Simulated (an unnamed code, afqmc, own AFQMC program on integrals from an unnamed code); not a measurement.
# How long does CCSDT(Q) take for CH3Ge?

CH3Ge has 5 atoms, and is taken here as neutral and with spin multiplicity 2. A run at the CCSDT(Q)/cc-pVTZ level (115 basis functions) took 63 s in the unnamed code, on one NVIDIA H100 GPU and 2 threads of an AMD EPYC 7R13 (Zen 3).

Neighbour distances: Ge–C 1.75 Å, Ge–H 1.52 to 1.53 Å, C–H 1.08 Å. The geometry need not be a minimum. Single points, computed with the unnamed code.

| Method | Basis | Energy (hartree) | Correlation energy (hartree) | Wall time | Hardware | Notes |
| --- | --- | --- | --- | --- | --- | --- |
| PBE | cc-pVTZ (115 functions) | −2116.44072 | – | 2.4 s | 1 × NVIDIA H100 + 2 threads, AMD EPYC 7R13 (Zen 3) | unrestricted |
| r²SCAN | cc-pVTZ (115 functions) | −2116.78280 | – | 4.5 s | 1 × NVIDIA H100 + 2 threads, AMD EPYC 7R13 (Zen 3) | unrestricted |
| HF | cc-pVTZ (115 functions) | −2114.90858 | – | 4.2 s | 1 thread, AMD EPYC 7R13 (Zen 3) | unrestricted |
| B3LYP | cc-pVTZ (115 functions) | −2116.86525 | – | 3.0 s | 1 × NVIDIA H100 + 2 threads, AMD EPYC 7R13 (Zen 3) | unrestricted |
| PBE0 | cc-pVTZ (115 functions) | −2116.49914 | – | 4.3 s | 1 × NVIDIA H100 + 2 threads, AMD EPYC 7R13 (Zen 3) | unrestricted |
| ωB97M-V | cc-pVTZ (115 functions) | −2116.66692 | – | 5.5 s | 1 × NVIDIA H100 + 2 threads, AMD EPYC 7R13 (Zen 3) | unrestricted |
| B2PLYP | cc-pVTZ (115 functions) | −2116.35901 | – | 7.0 s | 1 × NVIDIA H100 + 2 threads, AMD EPYC 7R13 (Zen 3) | 15 frozen orbitals; unrestricted |
| MP2 | cc-pVDZ (56 functions) | −2115.02717 | −0.20194 | 5.5 s | 1 thread, Arm Neoverse V2 | 10 frozen orbitals; unrestricted; also forces |
| RPA@PBE | cc-pVTZ (115 functions) | −2115.33618 | −0.47607 | 5.5 s | 1 × NVIDIA H100 + 2 threads, AMD EPYC 7R13 (Zen 3) | 15 frozen orbitals; unrestricted |
| MRCISD+Q(3,3) | cc-pVDZ (56 functions) | −2115.06178 | – | 2.4 s | 1 thread, Arm Neoverse V1 | frozen core; restricted open-shell |
| CCSD(T) | cc-pVTZ (115 functions) | −2115.19098 | −0.28237 | 18 s | 1 × NVIDIA H100 + 2 threads, AMD EPYC 7R13 (Zen 3) | 15 frozen orbitals; unrestricted |
| CCSDT(Q) | cc-pVTZ (115 functions) | −2115.19463 | −0.28602 | 63 s | 1 × NVIDIA H100 + 2 threads, AMD EPYC 7R13 (Zen 3) | 15 frozen orbitals; unrestricted |

No ratio to PBE/cc-pVTZ is drawn for the higher levels, because of different hardware or settings or searches for a lower state. ⟨S²⟩ of the unrestricted determinant reaches 1.28, against 0.75 for a pure spin state. CCSDT(Q)/cc-pVTZ lies 3.65 millihartree below CCSD(T)/cc-pVTZ. The T1 diagnostic reaches 0.078, so coupled cluster is less dependable here than usual.

The geometry is the same as above. Single point, run with afqmc (an in-house AFQMC program). Settings: cc-pVDZ (56 functions); unrestricted; 11 correlated electrons; integrals made beforehand. AFQMC/HF (phaseless, with the HF trial state; statistical error 2.09 millihartree) result: energy −2115.06908 hartree.

Neighbour distances: Ge–C 1.75 Å, Ge–H 1.52 to 1.53 Å, C–H 1.08 Å. The geometry need not be a minimum. Single points, run with the unnamed code. Each run used 1 thread of an Arm Neoverse V1.

| Method | Basis | Energy (hartree) | Wall time | Notes |
| --- | --- | --- | --- | --- |
| PBE | cc-pVDZ (56 functions) | −2116.35536 | 1.7 s | unrestricted |
| full CI | STO-3G (26 functions) | −2090.88381 | 1.8 s | 15 frozen orbitals; restricted open-shell; also forces |

The CCSDT(Q)/cc-pVTZ run was launched with `dft run in.yaml --threads 2 --pin off --events-out ev --progress --plain --max-ram 24576MiB --backend cuda --devices 0, --max-vram 18GiB`.

Each time is the wall time of a single run on a shared host, where other jobs can slow it. Other jobs may have used the GPU too. The times of the unnamed code are those of a development build of December 2026. Unless noted, its times include a search for a lower state from other starts. Results belong to these settings; their convergence is not shown here.
